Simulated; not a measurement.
# The cost of calculations on SnPHF2

SnPHF2 (SMILES F[PH]#[Sn][F]) has 5 atoms, and is taken here as neutral and with spin multiplicity 3, which need not be its ground state. A run at the PBE0/def2-TZVPD level (188 basis functions) took 9.0 s, on 1 thread of an Intel Xeon 6975P-C (Granite Rapids).

Neighbour distances: Sn–P 2.64 Å, Sn–F 1.97 Å, P–F 1.66 Å, P–H 1.44 Å. Single point, run with an electronic-structure code. Settings: def2-TZVPD (188 functions); unrestricted; core potential. PBE0 took 9.0 s on 1 thread of an Intel Xeon 6975P-C (Granite Rapids). Result: energy −755.73104 hartree.

Another geometry was used too. Neighbour distances: Sn–P 2.59 Å, Sn–F 2.05 Å, P–F 1.67 Å, P–H 1.42 Å. Single point, run with an electronic-structure code. Settings: def2-SVP (77 functions); unrestricted; no search from other starts; core potential. r²SCAN-D4 took 2.0 s on 1 thread of an Intel Xeon 6975P-C (Granite Rapids). Result: energy −755.62089 hartree.

The PBE0/def2-TZVPD run was launched with `dft run input.yaml --threads 1 --pin off --max-ram 2610MiB --events-out events.jsonl --progress --plain --runs-dir runs`.

Each time is the wall time of a single run on a shared host, where other jobs can slow it. The program was a development build of December 2026, and later builds may differ in speed. Unless noted, its times include a search for a lower state from other starts. Results belong to these settings; their convergence is not shown here.
